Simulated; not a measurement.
# Timings for Ge63H: r²SCAN and HSE06

The system is a supercell of composition Ge63H with a charge of −1 per cell. A run at the HSE06 level (64 atoms, 1×1×1 shifted k mesh) finished in 64 s, on one NVIDIA GB300 GPU and 8 threads of an Arm Neoverse V2.

Cell: 64 atoms, edges of 11.351 Å, angles of 90°, 22.85 Å³ per atom. Single points with forces, populations and analysis of states, run with an electronic-structure code. Settings: a 1×1×1 shifted k mesh; no spin polarisation; symmetry off. Each run used one NVIDIA GB300 GPU and 8 threads of an Arm Neoverse V2.

| Method | Basis | Gap (eV) | Largest force (eV/Å) | Wall time |
| --- | --- | --- | --- | --- |
| r²SCAN | PAW, 500 eV | 0.41 | 0.382 | 8.0 s |
| HSE06 | PAW, 420 eV | – | 0.365 | 64 s |

No cost ratio is given, since the runs differ in settings. At one k point in this cell, the results of HSE06 may be off.

The HSE06 run was launched with `dft run in.yaml --threads 8 --pin off --max-ram 118750MiB --runs-dir r --events-out ev --progress --plain --backend cuda --devices 0,`.

Times are wall-clock times, each measured once on a shared host, where other jobs can slow it. Other jobs may have used the GPU too. The times of the program are those of a development build of December 2026. Gaps lie between the cell's highest filled and lowest empty level on the k mesh. Results belong to these settings; their convergence is not shown here.
